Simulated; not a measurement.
# How long does CCSD(T) take for CH5AlNP?

CH5AlNP has 9 atoms, and is taken here as neutral and with spin multiplicity 1. A run at the CCSD(T)/def2-TZVP level (166 basis functions) took 72 s, on 1 thread of an Intel Xeon at 2.5 GHz (Skylake/Cascade Lake). Every run below took under five minutes.

Neighbour distances include: P–N 1.47 Å, Al–N 1.90 Å, Al–C 2.02 Å, Al–H 1.55 to 1.58 Å. Single points, computed with an electronic-structure code. Settings: def2-TZVP (166 functions). Each run used 1 thread of an Intel Xeon at 2.5 GHz (Skylake/Cascade Lake).

| Method | Energy (hartree) | Correlation energy (hartree) | Wall time | Notes |
| --- | --- | --- | --- | --- |
| BLYP-D3(BJ)-ATM | −679.66172 | – | 6.6 s |  |
| SVWN5 | −676.52853 | – | 3.9 s |  |
| BHLYP-D3(BJ)-ATM | −679.61491 | – | 8.1 s |  |
| ωB97X-V | −679.53824 | – | 24 s |  |
| MP2 | −678.50397 | −0.60660 | 7.8 s | 12 frozen orbitals |
| CCSD(T) | −678.56954 | −0.67216 | 72 s | 12 frozen orbitals |

On like hardware and at like settings, ωB97X-V took about 3.6 times as long as BLYP-D3(BJ)-ATM, and MP2 about 1.2 times. No ratio to BLYP-D3(BJ)-ATM is drawn for CCSD(T), since the runs differ in settings. MP2 gives 90 % of the correlation energy of CCSD(T).

The CCSD(T) run was launched with `dft run in.yaml --threads 1 --pin off --max-ram 2610MiB --events-out events.jsonl --progress --plain --runs-dir runs`.

Each time is the wall time of a single run on a shared host, where other jobs can slow it. The program was a development build of December 2026, and later builds may differ in speed. Unless noted, its times include a search for a lower state from other starts. The results hold for the settings shown, and need not be converged.
